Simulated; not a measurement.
# The cost of calculations on HfSn2

The system is a crystal of composition HfSn2. A relaxation of cell and atoms at the r²SCAN level (6 atoms, 8×8×8 k mesh) took 2.7 min, on 1 thread of an Arm Neoverse V1. Every run below took under five minutes.

Starting cell: 6 atoms, space group Fd-3m, edges of 5.906 Å, angles of 60°, 24.28 Å³ per atom. Relaxation of cell and atoms, run with an electronic-structure code. Further output: fields on a grid. Settings: plane waves to 500 eV with PAW; an 8×8×8 k mesh; no spin polarisation. r²SCAN took 2.7 min on 1 thread of an Arm Neoverse V1. Result: relaxed volume 24.19 Å³/atom, no gap.

Starting cell: 6 atoms, space group Fd-3m, edges of 5.862 Å, angles of 60°, 23.74 Å³ per atom. Relaxation of cell and atoms, computed with an electronic-structure code. Settings: plane waves to 420 eV with PAW; an 8×8×8 k mesh; no spin polarisation. PBEsol took 68 s on 1 thread of an Arm Neoverse V1. Result: relaxed volume 23.85 Å³/atom, no gap.

The r²SCAN run was launched with `dft run input.yaml --threads 1 --pin off --max-ram 2560MiB --backend cpu --events-out ev --progress --plain --runs-dir out`.

Each time is the wall time of a single run on a shared host, where other jobs can slow it. The program was a development build of December 2026, and later builds may differ in speed. Results belong to these settings; their convergence is not shown here.
